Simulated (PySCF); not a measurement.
# Timings for HfAlH7O4: PBE, CCSD(T) and more

HfAlH7O4 has 13 atoms, and is taken here as neutral and with spin multiplicity 1. A run at the CCSD(T)/def2-SVP level (141 basis functions) finished in 9.7 min in PySCF, on 2 threads of an Arm Neoverse V1. Every run below took under ten minutes.

Neighbour distances include: Hf–Al 3.11 Å, Hf–O 1.91 to 2.13 Å, Al–O 1.85 Å, Hf–H 2.17 Å. Single points, computed with PySCF 2.14.0. Settings: density fitting; core potential. Each run used 2 threads of an Arm Neoverse V1.

| Method | Basis | Energy (hartree) | Correlation energy (hartree) | HOMO–LUMO gap (eV) | Dipole (D) | Wall time | Notes |
| --- | --- | --- | --- | --- | --- | --- | --- |
| PBE-D4 | def2-TZVPP (320 functions) | −595.56080 | – | 5.14 | 3.41 | 57 s |  |
| SVWN5 | def2-TZVPP (320 functions) | −592.66169 | – | 4.96 | 3.39 | 46 s |  |
| r²SCAN-D4 | def2-TZVPP (320 functions) | −595.85576 | – | 5.87 | 3.42 | 2.3 min |  |
| B3LYP-D4 | def2-TZVPP (320 functions) | −596.06540 | – | 6.77 | 3.32 | 51 s |  |
| PBE0-D4 | def2-TZVPP (320 functions) | −595.55087 | – | 7.23 | 3.30 | 51 s |  |
| ωB97M-V | def2-TZVPP (320 functions) | −595.80922 | – | 10.76 | 3.31 | 3.6 min |  |
| B2PLYP | def2-TZVPP (320 functions) | −595.59198 | – | – | – | 56 s | 9 frozen orbitals |
| MP2 | def2-TZVPP (320 functions) | −594.77853 | −1.39840 | – | – | 19 s | 9 frozen orbitals |
| CCSD(T) | def2-SVP (141 functions) | −594.02199 | −1.12759 | – | – | 9.7 min | 9 frozen orbitals |

With matching settings and hardware, ωB97M-V/def2-TZVPP took about 3.7 times as long as PBE-D4/def2-TZVPP, B2PLYP/def2-TZVPP about as long and MP2/def2-TZVPP about 0.34 times. A ratio under one can come from fewer iterations or a quieter host. No ratio to PBE-D4/def2-TZVPP is drawn for CCSD(T)/def2-SVP, since the runs differ in settings.

The CCSD(T)/def2-SVP run was launched with `python input.py`.

Each time is the wall time of a single run on a shared host, where other jobs can slow it. The results hold for the settings shown, and need not be converged.
